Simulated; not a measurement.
# The cost of calculations on C4H3CoN2O3

C4H3CoN2O3 has 13 atoms, and is taken here as neutral and with spin multiplicity 1. A run at the RPA@PBE/def2-TZVP level (342 basis functions) needed 17 s, on 4 threads of an Arm Neoverse V1, building on an earlier run. Every run below took under five minutes.

Neighbour distances include: Co–N 1.64 Å, Co–C 1.78 to 1.83 Å, N–O 1.16 Å, C–O 1.15 Å. Single points, computed with an electronic-structure code. Settings: no search from other starts. Each one ran with 4 threads of an Arm Neoverse V1.

| Method | Basis | Energy (hartree) | Correlation energy (hartree) | HOMO–LUMO gap (eV) | Dipole (D) | Wall time | Notes |
| --- | --- | --- | --- | --- | --- | --- | --- |
| PBE-D4 | def2-TZVP (342 functions) | −1871.70715 | – | 2.91 | 5.23 | 6.5 s | started from an earlier run; also forces |
| B97M-V | def2-TZVP (342 functions) | −1872.02198 | – | 3.19 | – | 21 s | started from an earlier run |
| r²SCAN-D4 | def2-TZVP (342 functions) | −1872.17351 | – | 3.15 | – | 9.0 s | started from an earlier run |
| HF | STO-3G (66 functions) | −1846.38543 | – | 8.16 | – | 1.5 s |  |
| PBE0-D4 | def2-TZVP (342 functions) | −1871.59414 | – | 5.07 | – | 12 s | started from an earlier run |
| r²SCAN0-D4 | def2-TZVP (342 functions) | −1871.95149 | – | 5.25 | – | 16 s | started from an earlier run |
| MP2 | def2-TZVP (342 functions) | −1870.57017 | −2.57337 | – | – | 86 s | 14 frozen orbitals; started from an earlier run |
| RPA@PBE | def2-TZVP (342 functions) | −1871.45964 | −3.67925 | – | – | 17 s | 14 frozen orbitals; started from an earlier run |

No ratio to PBE-D4/def2-TZVP is drawn for the higher levels, since the runs differ in settings.

The RPA@PBE/def2-TZVP run was launched with `dft run in.yaml --threads 4 --pin off --events-out ev --progress --plain --max-ram 4787MiB`.

Each time is the wall time of a single run on a host shared with other jobs, which makes it rough. The program was a development build of December 2026, and later builds may differ in speed. Results belong to these settings; their convergence is not shown here.
